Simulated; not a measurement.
# How long does PBE0 take for Mg2N2?

Mg2N2 has 4 atoms, and is taken here with a charge of −1 and with spin multiplicity 2. A run at the PBE0-D4/def2-TZVPD level (144 basis functions) finished in 24 s, on 4 threads of an Arm Neoverse V2.

Neighbour distances: Mg–Mg 2.79 Å, Mg–N 1.92 Å. Single points, computed with an electronic-structure code. Settings: def2-TZVPD (144 functions); unrestricted. Each run used 4 threads of an Arm Neoverse V2.
- PBE-D4 (no search from other starts; started from an earlier run): 4.1 s; energy −509.21560 hartree
- r²SCAN-D4 (no search from other starts; started from an earlier run): 13 s; energy −509.46659 hartree
- PBE0-D4: 24 s; energy −509.22283 hartree

No ratio to PBE-D4 is drawn for r²SCAN-D4 or PBE0-D4, because of different settings or a start from an earlier run. The highest filled level lies above zero in at least one run, where the extra charge is then held only by the finite basis. ⟨S²⟩ of the unrestricted determinant reaches 1.49, against 0.75 for a pure spin state.

The PBE0-D4 run was launched with `dft run in.yaml --threads 4 --pin off --events-out ev --progress --plain --max-ram 3916MiB`.

Each time is the wall time of a single run on a host shared with other jobs, which makes it rough. The program was a development build of December 2026, and later builds may differ in speed. Unless noted, its times include a search for a lower state from other starts. The results hold for the settings shown, and need not be converged.
